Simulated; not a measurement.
What HF and r²SCAN cost for SiBr3Cl

SiBr3Cl has 5 atoms, and is taken here as neutral and with spin multiplicity 1. A run at the r²SCAN-D4/def2-SVP level (132 basis functions) needed 4.8 s, on 2 threads of an Intel Xeon at 2.5 GHz (Skylake/Cascade Lake).

Neighbour distances: Br–Cl 2.12 Å, Si–Br 2.22 to 2.76 Å. Single points, run with an electronic-structure code. Each one ran with 2 threads of an Intel Xeon at 2.5 GHz (Skylake/Cascade Lake).

Method     Basis                     Energy (hartree)  Wall time  Notes
r²SCAN-D4  def2-SVP (132 functions)  −8470.94779       4.8 s      no search from other starts
HF         STO-3G (72 functions)     −8374.21436       1.7 s

No ratio is drawn from the two times, since the runs differ in settings.

The r²SCAN-D4/def2-SVP run was launched with:
    dft run input.yaml --threads 2 --pin off --max-ram 4350MiB --events-out events.jsonl --progress --plain --runs-dir runs

Times are wall-clock times, each measured once on a shared host, where other jobs can slow it. The times of the program are those of a development build of December 2026. Unless noted, its times include a search for a lower state from other starts. The results hold for the settings shown, and need not be converged.
